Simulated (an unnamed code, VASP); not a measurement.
# Timings for K3Al: r²SCAN

The system is a crystal of composition K3Al. A relaxation of cell and atoms at the r²SCAN level (4 atoms, 4×4×4 k mesh) took 31 s in the unnamed code, on 1 thread of an Arm Neoverse V1.

Starting cell: 4 atoms, space group Pm-3m, edges of 4.617 Å, angles of 90°, 24.60 Å³ per atom. Relaxation of cell and atoms, computed with the unnamed code. Settings: plane waves to 500 eV with PAW; a 4×4×4 k mesh; no spin polarisation. r²SCAN took 31 s on 1 thread of an Arm Neoverse V1. Result: relaxed volume 46.56 Å³/atom, no gap.

Starting cell: 4 atoms, space group Pm-3m, edges of 5.695 Å, angles of 90°, 46.18 Å³ per atom. Relaxation of cell and atoms, computed with VASP 6.6.1. Settings: plane waves to 600 eV with PAW (Al, K_sv); an 8×8×8 k mesh; no spin polarisation; PBE. Result: relaxed volume 47.82 Å³/atom, no gap.

The r²SCAN run was launched with `dft run input.yaml --threads 1 --pin off --max-ram 2560MiB --backend cpu --events-out ev --progress --plain --runs-dir out`.

Times are wall-clock times, each measured once on a host shared with other jobs, which makes it rough. The unnamed code was a development build of December 2026, and later builds may differ in speed. Results belong to these settings; their convergence is not shown here.
